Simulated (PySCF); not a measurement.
# C7H8: results and run times by method

C7H8 (SMILES CC#CC1C2CC12) has 15 atoms, and is taken here as neutral and with spin multiplicity 1. An NMR calculation at the PBE0/pcSseg-1 level (159 basis functions) finished in 30 s in PySCF, on 1 thread of an Arm Neoverse N1. Every run below took under five minutes.

Neighbour distances: C–C 1.20 to 1.51 Å, C–H 1.07 to 1.09 Å. NMR calculations, computed with PySCF 2.14.0 (with in-house routines). Settings: density fitting. Hardware for each run: 1 thread of an Arm Neoverse N1.

| Method | Basis | Mean C shielding (ppm) | Mean H shielding (ppm) | HOMO–LUMO gap (eV) | Wall time | Notes |
| --- | --- | --- | --- | --- | --- | --- |
| PBE | 6-311G** (174 functions) | 152.3 | 30.42 | 6.01 | 31 s | continuum solvent, methanol |
| PBE0 | pcSseg-1 (159 functions) | 152.5 | 30.24 | 8.12 | 30 s |  |
| ωB97X-D | Sadlej pVTZ (240 functions) | 164.2 | 30.32 | 9.68 | 1.7 min | also fields on a grid |

No ratio to PBE/6-311G** is drawn for PBE0/pcSseg-1 or ωB97X-D, since the runs differ in settings.

Times are wall-clock times, each measured once on a host shared with other jobs, which makes it rough. Results belong to these settings; their convergence is not shown here.
